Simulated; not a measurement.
# The cost of calculations on Y2Ti2S2O5

The system is a crystal of composition Y2Ti2S2O5. A run at the HSE06 level (11 atoms, 6×6×6 k mesh) took 6.0 min, on 4 threads of an AMD EPYC 9R45 (Zen 5). Every run below took under ten minutes.

Cell: 11 atoms, space group I4/mmm, edges of 11.785 Å, angles of 161.6°, 161.6° and 26.1°, 14.83 Å³ per atom. Single points with forces, stress and bands on a path, computed with an electronic-structure code. Settings: no spin polarisation. Each one ran with 4 threads of an AMD EPYC 9R45 (Zen 5).

| Method | Basis | k mesh | Gap (eV) | Pressure (GPa) | Largest force (eV/Å) | Wall time |
| --- | --- | --- | --- | --- | --- | --- |
| PBE | PAW, 420 eV | 10×10×10 | 0.84 | 2.2 | 0.126 | 7.7 s |
| r²SCAN | PAW, 500 eV | 10×10×10 | 1.14 | 0.0 | 0.004 | 12 s |
| HSE06 | PAW, 420 eV | 6×6×6 | 1.96 | −1.8 | 0.094 | 6.0 min |
| PBE0 | PAW, 420 eV | 6×6×6 | 2.68 | −1.8 | 0.100 | 6.1 min |

No ratio to PBE is drawn for r²SCAN, HSE06 or PBE0, since the runs differ in settings.

Starting cell: 11 atoms, space group I4/mmm, edges of 11.827 Å, angles of 161.6°, 161.6° and 26.2°, 15.04 Å³ per atom. Relaxations of cell and atoms, run with an electronic-structure code. Settings: an 8×8×8 k mesh; no spin polarisation. Each one ran with 8 threads of an Intel Xeon Platinum 8259CL (Cascade Lake).

| Method | Basis | Relaxed volume (Å³/atom) | Gap (eV) | Wall time | Notes |
| --- | --- | --- | --- | --- | --- |
| PBEsol | PAW, 420 eV | 14.53 | 0.70 | 43 s |  |
| r²SCAN | PAW, 500 eV | 14.83 | 1.14 | 62 s | also fields on a grid |

No ratio is drawn from the two times, since the runs differ in settings.

The HSE06 run was launched with `dft run input.yaml --threads 4 --pin off --max-ram 7372MiB --backend cpu --events-out ev --progress --plain --runs-dir out`.

Times are wall-clock times, each measured once on a host shared with other jobs, which makes it rough. The times of the program are those of a development build of December 2026. Gaps are read on the k mesh, which can miss the band edges. Results belong to these settings; their convergence is not shown here.
